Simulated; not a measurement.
# The cost of calculations on B5H3

B5H3 has 8 atoms, and is taken here with a charge of +1 and with spin multiplicity 2. A run at the CCSD(T)/def2-TZVPP level (197 basis functions) needed 5.3 min, on 4 threads of an Intel Xeon at 2.7 GHz, building on an earlier run. Every run below took under ten minutes.

Neighbour distances: B–B 1.55 to 1.82 Å, B–H 1.20 to 1.21 Å. Single points, run with an electronic-structure code. Settings: unrestricted; no search from other starts; started from an earlier run. Each run used 4 threads of an Intel Xeon at 2.7 GHz.
- PBE-D4 (def2-TZVP, 173 functions): 2.2 s; energy −125.42059 hartree
- r²SCAN-D4 (def2-TZVP, 173 functions): 3.2 s; energy −125.54135 hartree
- PBE0-D4 (def2-TZVP, 173 functions): 2.8 s; energy −125.44343 hartree
- CCSD(T) (def2-TZVPP, 197 functions; 5 frozen orbitals): 5.3 min; energy −125.26043 hartree, correlation energy −0.50914 hartree

No ratio to PBE-D4/def2-TZVP is drawn for r²SCAN-D4/def2-TZVP, PBE0-D4/def2-TZVP or CCSD(T)/def2-TZVPP, because of different settings or a start from an earlier run.

The CCSD(T)/def2-TZVPP run was launched with `dft run in.yaml --threads 4 --pin off --events-out ev --progress --plain --max-ram 3916MiB`.

Each time is the wall time of a single run on a shared host, where other jobs can slow it. The program was a development build of December 2026, and later builds may differ in speed. The results hold for the settings shown, and need not be converged.
